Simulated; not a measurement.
# The cost of calculations on GeSiNH2

GeSiNH2 (SMILES [SiH2-][N+]#[Ge]) has 5 atoms, and is taken here as neutral and with spin multiplicity 2. A run at the CCSD(T)/def2-SVP level (74 basis functions) needed 14 s, on 1 thread of an Arm Neoverse V1. Every run below took under a minute.

Neighbour distances: Ge–N 1.68 Å, Si–N 1.70 Å, Si–H 1.50 Å. Single points, computed with an electronic-structure code. Settings: unrestricted. Each run used 1 thread of an Arm Neoverse V1.

| Method | Basis | Energy (hartree) | Correlation energy (hartree) | Dipole (D) | Wall time | Notes |
| --- | --- | --- | --- | --- | --- | --- |
| PBE0 | def2-TZVPD (152 functions) | −2421.99668 | – | 1.78 | 11 s | also forces |
| MP2 | def2-TZVPP (149 functions) | −2420.44962 | −0.53111 | – | 23 s | 15 frozen orbitals |
| CCSD(T) | def2-SVP (74 functions) | −2419.97466 | −0.49220 | – | 14 s | 15 frozen orbitals |

No ratio to PBE0/def2-TZVPD is drawn for MP2/def2-TZVPP or CCSD(T)/def2-SVP, since the runs differ in settings.

Another geometry was used too. Neighbour distances: Ge–N 1.70 Å, Si–N 1.65 Å, Si–H 1.45 Å. Single point, run with an electronic-structure code. Settings: def2-SVP (74 functions); unrestricted; no search from other starts. r²SCAN-D4 took 3.9 s on 1 thread of an Arm Neoverse V1. Result: energy −2421.95480 hartree.

The CCSD(T)/def2-SVP run was launched with `dft run input.yaml --threads 1 --pin off --max-ram 2610MiB --events-out events.jsonl --progress --plain --runs-dir runs`.

Times are wall-clock times, each measured once on a shared host, where other jobs can slow it. The program was a development build of December 2026, and later builds may differ in speed. Unless noted, its times include a search for a lower state from other starts. The results hold for the settings shown, and need not be converged.
